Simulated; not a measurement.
# Sn32NO64: results and run times by method

The system is a supercell of composition Sn32NO64. A run at the HSE06 level (97 atoms, 1×1×1 k mesh) needed 90 s, on one NVIDIA H100 GPU and 4 threads of an AMD EPYC 7R13 (Zen 3), building on an earlier run. Every run below took under five minutes.

Cell: 97 atoms, edges of 11.626, 11.626 and 13.654 Å, angles of 54°, 54° and 71.9°, 12.45 Å³ per atom. Single points with forces, run with an electronic-structure code. Settings: a 1×1×1 k mesh; spin-polarised; total moment held. Each run used one NVIDIA H100 GPU and 4 threads of an AMD EPYC 7R13 (Zen 3).

| Method | Basis | Gap (eV) | Largest force (eV/Å) | Net moment (μB) | Wall time | Notes |
| --- | --- | --- | --- | --- | --- | --- |
| PBE | PAW (an earlier set), 420 eV | 1.45 | 0.028 | 1.00 | 5.3 s | started from an earlier run |
| r²SCAN | PAW (an earlier set), 500 eV | 1.75 | 0.286 | 1.00 | 7.7 s |  |
| HSE06 | PAW (an earlier set), 420 eV | 2.18 | 1.084 | 1.00 | 90 s | started from an earlier run; also populations, field gradients and analysis of states |

No ratio to PBE is drawn for r²SCAN or HSE06, since the runs differ in settings. From PBE to HSE06 the gap goes from 1.45 to 2.18 eV. At one k point in this cell, the results of HSE06 may be off.

Each time is the wall time of a single run on a shared host, where other jobs can slow it. Other jobs may have used the GPU too. The times of the program are those of a development build of December 2026. With spin, its times can include a search for a lower state. Gaps lie between the cell's highest filled and lowest empty level on the k mesh. Results belong to these settings; their convergence is not shown here.
